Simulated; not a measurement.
How long does HSE06 take for Mg32PS31?

The system is a supercell of composition Mg32PS31. A run at the HSE06 level (64 atoms, 1×1×1 shifted k mesh) needed 47 s, on one NVIDIA GB300 GPU and 8 threads of an Arm Neoverse V2. Every run below took under a minute.

Cell: 64 atoms, edges of 10.364 Å, angles of 90°, 17.39 Å³ per atom. Single point with forces, populations and analysis of states, computed with an electronic-structure code. Settings: plane waves to 420 eV with PAW; a 1×1×1 shifted k mesh; spin-polarised; symmetry off. HSE06 took 47 s on one NVIDIA GB300 GPU and 8 threads of an Arm Neoverse V2. Result: largest force 0.145 eV/Å.

At one k point in this cell, the results of HSE06 may be off.

Starting cell: 64 atoms, edges of 10.364 Å, angles of 90°, 17.39 Å³ per atom. Its atoms' positions may differ from those above. Relaxation of the atoms, run with an electronic-structure code. Further output: populations. Settings: plane waves to 420 eV with PAW; a 1×1×1 shifted k mesh; spin-polarised; symmetry off. PBEsol took 7.7 s on one NVIDIA GB300 GPU and 8 threads of an Arm Neoverse V2. Result: gap 0.21 eV, net moment 1.00 μB.

The HSE06 run was launched with:
    dft run in.yaml --threads 8 --pin off --max-ram 118750MiB --runs-dir r --events-out ev --progress --plain --backend cuda --devices 0,

Times are wall-clock times, each measured once on a shared host, where other jobs can slow it. Other jobs may have used the GPU too. The times of the program are those of a development build of December 2026. With spin, its times can include a search for a lower state. Gaps lie between the cell's highest filled and lowest empty level on the k mesh. The results hold for the settings shown, and need not be converged.
